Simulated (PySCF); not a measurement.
# Timings for C7H11O: HCTH407 and PBE0

C7H11O (SMILES [O+]#CCC1CCCC1) has 19 atoms, and is taken here with a charge of +1 and with spin multiplicity 1. An NMR calculation at the PBE0/pcSseg-1 level (191 basis functions) needed 30 s in PySCF, on 1 thread of an Intel Xeon Platinum 8488C (Sapphire Rapids).

Neighbour distances: C–O 1.12 Å, C–C 1.38 to 1.58 Å, C–H 1.09 to 1.10 Å. NMR calculations, run with PySCF 2.14.0 (with in-house routines). Settings: pcSseg-1 (191 functions); density fitting. Hardware for each run: 1 thread of an Intel Xeon Platinum 8488C (Sapphire Rapids).
- HCTH407: 44 s; mean C shielding 129.7 ppm, mean H shielding 28.91 ppm, HOMO–LUMO gap 3.50 eV
- PBE0 (also field gradients): 30 s; mean C shielding 134.1 ppm, mean H shielding 29.05 ppm, HOMO–LUMO gap 5.86 eV

No ratio is drawn from the two times, since the runs differ in settings.

Each time is the wall time of a single run on a shared host, where other jobs can slow it. Results belong to these settings; their convergence is not shown here.
